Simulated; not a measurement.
# Al2Se3: results and run times by method

Al2Se3 has 5 atoms, and is taken here as neutral and with spin multiplicity 1. A run at the CCSD(T)/def2-SVP level (132 basis functions) finished in 14 s, on 4 threads of an Arm Neoverse V2, building on an earlier run.

Neighbour distances: Al–Se 2.14 to 2.32 Å. Single points, computed with an electronic-structure code. Settings: no search from other starts; started from an earlier run. Hardware for each run: 4 threads of an Arm Neoverse V2.
- LDA (def2-TZVP, 218 functions): 1.4 s; energy −7677.36292 hartree, HOMO–LUMO gap 2.16 eV
- PBE-D4 (def2-TZVP, 218 functions; also forces): 3.0 s; energy −7688.36242 hartree, HOMO–LUMO gap 2.25 eV, dipole 4.19 D
- r²SCAN-D4 (def2-TZVP, 218 functions): 6.0 s; energy −7689.61741 hartree, HOMO–LUMO gap 2.62 eV
- PBE0-D4 (def2-TZVP, 218 functions): 6.5 s; energy −7688.62703 hartree, HOMO–LUMO gap 3.88 eV
- r²SCANh-D4 (def2-TZVP, 218 functions): 8.5 s; energy −7689.60242 hartree, HOMO–LUMO gap 3.20 eV
- CCSD(T) (def2-SVP, 132 functions; 37 frozen orbitals): 14 s; energy −7683.31409 hartree, correlation energy −0.82988 hartree

No ratio to PBE-D4/def2-TZVP is drawn for the higher levels, since the runs differ in settings.

The CCSD(T)/def2-SVP run was launched with `dft run in.yaml --threads 4 --pin off --events-out ev --progress --plain --max-ram 4787MiB`.

Times are wall-clock times, each measured once on a shared host, where other jobs can slow it. The times of the program are those of a development build of December 2026. The results hold for the settings shown, and need not be converged.
